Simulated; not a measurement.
# The cost of calculations on BSiHClF2

BSiHClF2 (SMILES B=[Si-](F)(F)Cl) has 6 atoms, and is taken here with a charge of −1 and with spin multiplicity 1. A run at the r²SCAN-D4/def2-SVPD level (125 basis functions) took 1.1 s, on 2 threads of an Intel Xeon 6975P-C (Granite Rapids).

Neighbour distances: Si–Cl 2.21 Å, Si–F 1.66 to 1.69 Å, B–Si 1.86 Å, B–H 1.19 Å. Single points, computed with an electronic-structure code. Each one ran with 2 threads of an Intel Xeon 6975P-C (Granite Rapids).

| Method | Basis | Energy (hartree) | HOMO–LUMO gap (eV) | Wall time | Notes |
| --- | --- | --- | --- | --- | --- |
| r²SCAN-D4 | def2-SVPD (125 functions) | −974.40556 | 0.84 | 1.1 s | no search from other starts |
| HF | STO-3G (34 functions) | −961.03555 | – | 0.22 s |  |

No cost ratio is given, since the runs differ in settings. The highest filled level lies above zero in at least one run, where the extra charge is then held only by the finite basis.

The r²SCAN-D4/def2-SVPD run was launched with `dft run input.yaml --threads 2 --pin off --max-ram 4350MiB --events-out events.jsonl --progress --plain --runs-dir runs`.

Times are wall-clock times, each measured once on a shared host, where other jobs can slow it. The program was a development build of December 2026, and later builds may differ in speed. Unless noted, its times include a search for a lower state from other starts. Results belong to these settings; their convergence is not shown here.
